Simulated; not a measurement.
C18HCl: results and run times by method

The system is a slab of composition C18HCl. A relaxation of the atoms at the r²SCAN-D3(BJ) level (20 atoms, 2×2×1 k mesh) finished in 8.1 min, on 2 threads of an Intel Xeon Platinum 8175M (Skylake).

Starting cell: 20 atoms, edges of 7.398, 7.398 and 12.000 Å, angles of 90°, 90° and 120°. Relaxation of the atoms, computed with an electronic-structure code. Settings: plane waves to 420 eV with PAW; a 2×2×1 k mesh; no spin polarisation. LDA took 4.0 min on 1 thread of an Arm Neoverse V1. Result: gap 0.20 eV.

Starting cell: 20 atoms, edges of 7.398, 7.398 and 12.000 Å, angles of 90°, 90° and 120°. Its atoms' positions may differ from those above. Relaxation of the atoms, run with an electronic-structure code. Settings: plane waves to 500 eV with PAW; a 2×2×1 k mesh; no spin polarisation. r²SCAN-D3(BJ) took 8.1 min on 2 threads of an Intel Xeon Platinum 8175M (Skylake). Result: gap 0.17 eV.

The r²SCAN-D3(BJ) run was launched with:
    dft run input.yaml --threads 2 --pin off --max-ram 5120MiB --backend cpu --events-out ev --progress --plain --runs-dir out

Each time is the wall time of a single run on a host shared with other jobs, which makes it rough. The times of the program are those of a development build of December 2026. Gaps lie between the cell's highest filled and lowest empty level on the k mesh. Results belong to these settings; their convergence is not shown here.
